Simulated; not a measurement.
# Timings for Ag2ZnSnS4: PBEsol, HSE06 and more

The system is a crystal of composition Ag2ZnSnS4. A run at the HSE06 level (8 atoms, 4×4×4 k mesh) took 2.9 min, on 8 threads of an Arm Neoverse N1.

Cell: 8 atoms, space group I-4, edges of 6.790 Å, angles of 130.2°, 130.2° and 73.1°, 22.28 Å³ per atom. Single points with bands on a path, computed with an electronic-structure code. Settings: no spin polarisation.
- PBEsol (plane waves to 420 eV with PAW; 4×4×4 mesh; also forces and stress): 5.0 s on 8 threads of an Arm Neoverse N1; gap 0.37 eV, pressure 0.0 GPa, largest force 0.010 eV/Å
- r²SCAN (plane waves to 500 eV with PAW; 10×10×10 mesh; also forces and stress): 1.8 min on 4 threads of an Intel Xeon at 2.1 GHz (Emerald Rapids); gap 0.86 eV, pressure 1.8 GPa, largest force 0.332 eV/Å
- HSE06 (plane waves to 420 eV with PAW; 4×4×4 mesh): 2.9 min on 8 threads of an Arm Neoverse N1; gap 1.52 eV

No ratio to PBEsol is drawn for r²SCAN or HSE06, since the runs differ in hardware or settings. The gap is 1.15 eV wider with HSE06 than with PBEsol.

Starting cell: 8 atoms, space group I-4, edges of 6.792 Å, angles of 130.3°, 130.3° and 73°, 22.27 Å³ per atom. Relaxation of cell and atoms, computed with an electronic-structure code. Settings: plane waves to 500 eV with PAW; a 6×6×6 k mesh; no spin polarisation. r²SCAN+rVV10 took 2.2 min on 4 threads of an Arm Neoverse V1. Result: relaxed volume 22.62 Å³/atom, gap 0.93 eV.

The HSE06 run was launched with `dft run input.yaml --threads 8 --pin off --max-ram 22528MiB --backend cpu --events-out ev --progress --plain --runs-dir out`.

Times are wall-clock times, each measured once on a shared host, where other jobs can slow it. The program was a development build of December 2026, and later builds may differ in speed. Gaps are read on the k mesh, which can miss the band edges. Results belong to these settings; their convergence is not shown here.
